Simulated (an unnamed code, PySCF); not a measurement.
# C4H10AlB at 4 levels of theory: results, times and hardware

C4H10AlB (SMILES B[CH]1CC[CH2][AlH]1) has 16 atoms, and is taken here as neutral and with spin multiplicity 1. An NMR calculation at the PBE0/pcSseg-1 level (159 basis functions) took 18 s in PySCF, on 1 thread of an Arm Neoverse V2.

Neighbour distances include: Al–C 2.00 to 2.04 Å, C–C 1.54 to 1.55 Å, B–C 1.52 Å, Al–H 1.54 Å. NMR calculations, computed with PySCF 2.14.0 (with in-house routines). Settings: density fitting. Each one ran with 1 thread of an Arm Neoverse V2.
- KT3 (pcSseg-1, 159 functions; continuum solvent, chloroform; also field gradients and a triplet excitation): 19 s; mean C shielding 140.7 ppm, mean H shielding 28.41 ppm, HOMO–LUMO gap 4.03 eV
- CAM-B3LYP (3-21G, 78 functions): 7.1 s; mean C shielding 169.0 ppm, mean H shielding 29.43 ppm, HOMO–LUMO gap 7.92 eV
- PBE0 (pcSseg-1, 159 functions; continuum solvent, acetone): 18 s; mean C shielding 143.2 ppm, mean H shielding 28.36 ppm, HOMO–LUMO gap 5.90 eV

No ratio to KT3/pcSseg-1 is drawn for CAM-B3LYP/3-21G or PBE0/pcSseg-1, since the runs differ in settings.

Neighbour distances include: Al–C 2.00 to 2.04 Å, C–C 1.54 to 1.55 Å, B–C 1.52 Å, Al–H 1.54 Å. Single point, run with the unnamed code. Settings: def2-SVP (138 functions); no search from other starts. r²SCAN-D4 result: energy −425.34125 hartree.

The r²SCAN-D4/def2-SVP run was launched with `dft run input.yaml --threads 4 --pin off --max-ram 7830MiB --events-out events.jsonl --progress --plain --runs-dir runs`.

Times are wall-clock times, each measured once on a shared host, where other jobs can slow it. Results belong to these settings; their convergence is not shown here.
